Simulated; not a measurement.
# Timings for GaSiNH6F: HF and r²SCAN

GaSiNH6F has 10 atoms, and is taken here with a charge of +1 and with spin multiplicity 1. A run at the r²SCAN-D4/def2-SVP level (108 basis functions) finished in 7.3 s, on 1 thread of an Intel Xeon at 2.5 GHz (Skylake/Cascade Lake). Every run below took under ten seconds.

Neighbour distances include: Ga–F 1.87 Å, Si–N 1.68 Å, Ga–H 1.53 Å, Si–H 1.45 Å. No bond of normal length joins GaH2F and SiNH4, which come within 2.26 Å. Single points, run with an electronic-structure code. Hardware for each run: 1 thread of an Intel Xeon at 2.5 GHz (Skylake/Cascade Lake).

| Method | Basis | Energy (hartree) | HOMO–LUMO gap (eV) | Wall time | Notes |
| --- | --- | --- | --- | --- | --- |
| r²SCAN-D4 | def2-SVP (108 functions) | −2371.77619 | 5.75 | 7.3 s | no search from other starts |
| HF | STO-3G (43 functions) | −2341.59580 | – | 2.4 s |  |

No ratio is drawn from the two times, since the runs differ in settings. A busy host probably lengthened the run of HF/STO-3G.

The r²SCAN-D4/def2-SVP run was launched with `dft run input.yaml --threads 1 --pin off --max-ram 2610MiB --events-out events.jsonl --progress --plain --runs-dir runs`.

Each time is the wall time of a single run on a host shared with other jobs, which makes it rough. The program was a development build of December 2026, and later builds may differ in speed. Unless noted, its times include a search for a lower state from other starts. The results hold for the settings shown, and need not be converged.
